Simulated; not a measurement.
# Timings for W6Si4: PBE and PBE0

W6Si4 has 10 atoms, and is taken here with a charge of +1 and with spin multiplicity 2. A run at the PBE0-D4/def2-SVP level (264 basis functions) took 91 s, on 4 threads of an Arm Neoverse V2. Every run below took under five minutes.

Neighbour distances: W–W 2.32 to 3.97 Å, W–Si 2.36 to 3.39 Å, Si–Si 2.42 to 2.64 Å. Single points, computed with an electronic-structure code. Settings: def2-SVP (264 functions); unrestricted; no search from other starts; core potential. Hardware for each run: 4 threads of an Arm Neoverse V2.
- PBE-D4 (started from an earlier run): 35 s; energy −1559.71203 hartree
- PBE0-D4: 91 s; energy −1559.37239 hartree

No cost ratio is given, since the runs differ in settings.

The PBE0-D4 run was launched with `dft run in.yaml --threads 4 --pin off --events-out ev --progress --plain --max-ram 6963MiB`.

Times are wall-clock times, each measured once on a shared host, where other jobs can slow it. The program was a development build of December 2026, and later builds may differ in speed. Results belong to these settings; their convergence is not shown here.
